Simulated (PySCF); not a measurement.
# How long does HSE06 take for C6H8BrCl?

C6H8BrCl (SMILES ClC1(Br)CCC2CC21) has 16 atoms, and is taken here as neutral and with spin multiplicity 1. An NMR calculation at the HSE06/pcSseg-1 level (207 basis functions) finished in 51 s in PySCF, on 1 thread of an Arm Neoverse V1. Every run below took under a minute.

Neighbour distances: C–Br 1.98 Å, C–Cl 1.79 Å, C–C 1.50 to 1.53 Å, C–H 1.08 to 1.09 Å. NMR calculations, run with PySCF 2.14.0 (with in-house routines). Settings: pcSseg-1 (207 functions); density fitting. Hardware for each run: 1 thread of an Arm Neoverse V1.
- HSE06 (continuum solvent, benzene): 51 s; mean C shielding 141.2 ppm, mean H shielding 29.88 ppm, HOMO–LUMO gap 6.47 eV
- PBE0 (also field gradients): 38 s; mean C shielding 142.5 ppm, mean H shielding 29.96 ppm, HOMO–LUMO gap 7.23 eV

No cost ratio is given, since the runs differ in settings.

Each time is the wall time of a single run on a shared host, where other jobs can slow it. The results hold for the settings shown, and need not be converged.
